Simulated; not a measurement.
# The cost of calculations on CH7Al2N

CH7Al2N (SMILES [CH3][AlH][NH][AlH2]) has 11 atoms, and is taken here as neutral and with spin multiplicity 3, which need not be its ground state. A run at the PBE0/def2-TZVPD level (223 basis functions) needed 36 s, on 2 threads of an Arm Neoverse V2.

Neighbour distances include: Al–N 1.79 to 1.80 Å, Al–C 1.95 Å, Al–H 1.59 Å, N–H 1.02 Å. Single point, computed with an electronic-structure code. Settings: def2-TZVPD (223 functions); unrestricted. PBE0 took 36 s on 2 threads of an Arm Neoverse V2. Result: energy −581.49646 hartree.

Another geometry was used too. Neighbour distances include: Al–N 1.80 to 1.81 Å, Al–C 1.99 Å, Al–H 1.54 to 1.55 Å, N–H 1.02 Å. Single point, computed with an electronic-structure code. Settings: def2-SVP (99 functions); unrestricted; no search from other starts. r²SCAN-D4 took 3.3 s on 2 threads of an Arm Neoverse V2. Result: energy −581.48252 hartree.

The PBE0/def2-TZVPD run was launched with `dft run input.yaml --threads 2 --pin off --max-ram 4350MiB --events-out events.jsonl --progress --plain --runs-dir runs`.

Each time is the wall time of a single run on a host shared with other jobs, which makes it rough. The times of the program are those of a development build of December 2026. Unless noted, its times include a search for a lower state from other starts. The results hold for the settings shown, and need not be converged.
